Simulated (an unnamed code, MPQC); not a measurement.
CH2BrF: results and run times by method

CH2BrF has 5 atoms, and is taken here with a charge of −1 and with spin multiplicity 2. A run at the PBE0/def2-TZVPD level (152 basis functions) finished in 7.2 s in the unnamed code, on 2 threads of an Intel Xeon at 2.5 GHz (Skylake/Cascade Lake).

Neighbour distances: C–Br 1.93 Å, C–F 1.35 Å, C–H 1.09 Å. Single point, computed with the unnamed code. Settings: def2-TZVPD (152 functions); unrestricted; no search from other starts. PBE0 took 7.2 s on 2 threads of an Intel Xeon at 2.5 GHz (Skylake/Cascade Lake). Result: energy −2712.88608 hartree.

Neighbour distances: C–Br 1.93 Å, C–F 1.35 Å, C–H 1.09 Å. Single point, run with MPQC 2.3.1. Settings: def2-TZVPD (152 functions); unrestricted; started from an earlier run. B3LYP took 5.9 min on 1 thread of an Arm Neoverse V2. Result: energy −2713.36058 hartree.

The PBE0 run was launched with:
    dft run input.yaml --threads 2 --pin off --max-ram 4350MiB --events-out events.jsonl --progress --plain --runs-dir runs

Each time is the wall time of a single run on a shared host, where other jobs can slow it. The unnamed code was a development build of December 2026, and later builds may differ in speed. Results belong to these settings; their convergence is not shown here.
